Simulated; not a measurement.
# Timings for KGa32P32: PBEsol and HSE06

The system is a supercell of composition KGa32P32. A run at the HSE06 level (65 atoms, 1×1×1 shifted k mesh) took 46 s, on one NVIDIA GB200 GPU and 8 threads of an Arm Neoverse V2.

Cell: 65 atoms, edges of 10.877 Å, angles of 90°, 19.80 Å³ per atom. Single point with forces, populations and analysis of states, run with an electronic-structure code. Settings: plane waves to 420 eV with PAW; a 1×1×1 shifted k mesh; spin-polarised; symmetry off. HSE06 took 46 s on one NVIDIA GB200 GPU and 8 threads of an Arm Neoverse V2. Result: largest force 0.110 eV/Å.

At one k point in this cell, the results of HSE06 may be off.

Starting cell: 65 atoms, edges of 10.877 Å, angles of 90°, 19.80 Å³ per atom. Its atoms' positions may differ from those above. Relaxation of the atoms, run with an electronic-structure code. Further output: populations. Settings: plane waves to 420 eV with PAW; a 1×1×1 shifted k mesh; spin-polarised; symmetry off. PBEsol took 8.4 s on one NVIDIA GB200 GPU and 8 threads of an Arm Neoverse V2. Result: no gap, net moment 0.98 μB.

The HSE06 run was launched with `dft run in.yaml --threads 8 --pin off --max-ram 118750MiB --runs-dir r --events-out ev --progress --plain --backend cuda --devices 0, --max-vram 170GiB`.

Times are wall-clock times, each measured once on a shared host, where other jobs can slow it. Other jobs may have used the GPU too. The program was a development build of December 2026, and later builds may differ in speed. With spin, its times can include a search for a lower state. The 1×1×1 mesh is coarse, and a denser one would cost more. Results belong to these settings; their convergence is not shown here.
